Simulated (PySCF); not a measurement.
# C14H16NP: results and run times by method

C14H16NP (SMILES NCCP(c1ccccc1)c1ccccc1) has 32 atoms, and is taken here as neutral and with spin multiplicity 1. An NMR calculation at the B3LYP/pcSseg-1 level (359 basis functions) needed 3.3 min in PySCF, on 1 thread of an AMD EPYC 9R14 (Zen 4). Every run below took under ten minutes.

Neighbour distances include: C–P 1.83 to 1.87 Å, C–N 1.45 Å, C–C 1.38 to 1.52 Å, N–H 1.01 to 1.02 Å. NMR calculations, computed with PySCF 2.14.0 (with in-house routines). Settings: pcSseg-1 (359 functions); density fitting. Each run used 1 thread of an AMD EPYC 9R14 (Zen 4).

| Method | Mean C shielding (ppm) | Mean H shielding (ppm) | HOMO–LUMO gap (eV) | Wall time | Notes |
| --- | --- | --- | --- | --- | --- |
| PBE | 59.2 | 26.17 | 3.50 | 5.3 min |  |
| B3LYP | 56.2 | 26.41 | 5.24 | 3.3 min |  |
| PBE0 | 62.1 | 26.21 | 5.60 | 5.1 min | also fields on a grid |

No ratio to PBE is drawn for B3LYP or PBE0, because of different settings or possibly different loads on the hosts. A busy host probably lengthened the runs of PBE, B3LYP and PBE0.

Times are wall-clock times, each measured once on a host shared with other jobs, which makes it rough. The results hold for the settings shown, and need not be converged.
